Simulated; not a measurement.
# C3H10AlO: results and run times by method

C3H10AlO (SMILES CC[O+](C)[AlH2]) has 15 atoms, and is taken here with a charge of +1 and with spin multiplicity 1. A run at the r²SCAN-D4/def2-SVP level (124 basis functions) took 2.7 s, on 2 threads of an Arm Neoverse V1. Every run below took under ten seconds.

Neighbour distances include: Al–O 1.81 Å, C–O 1.44 Å, C–C 1.52 Å, Al–H 1.52 Å. Single points, run with an electronic-structure code. Hardware for each run: 2 threads of an Arm Neoverse V1.

| Method | Basis | Energy (hartree) | Wall time | Notes |
| --- | --- | --- | --- | --- |
| r²SCAN-D4 | def2-SVP (124 functions) | −437.36278 | 2.7 s | no search from other starts |
| HF | STO-3G (39 functions) | −430.80834 | 0.20 s |  |

No ratio is drawn from the two times, since the runs differ in settings.

The r²SCAN-D4/def2-SVP run was launched with `dft run input.yaml --threads 2 --pin off --max-ram 4350MiB --events-out events.jsonl --progress --plain --runs-dir runs`.

Times are wall-clock times, each measured once on a host shared with other jobs, which makes it rough. The program was a development build of December 2026, and later builds may differ in speed. Unless noted, its times include a search for a lower state from other starts. The results hold for the settings shown, and need not be converged.
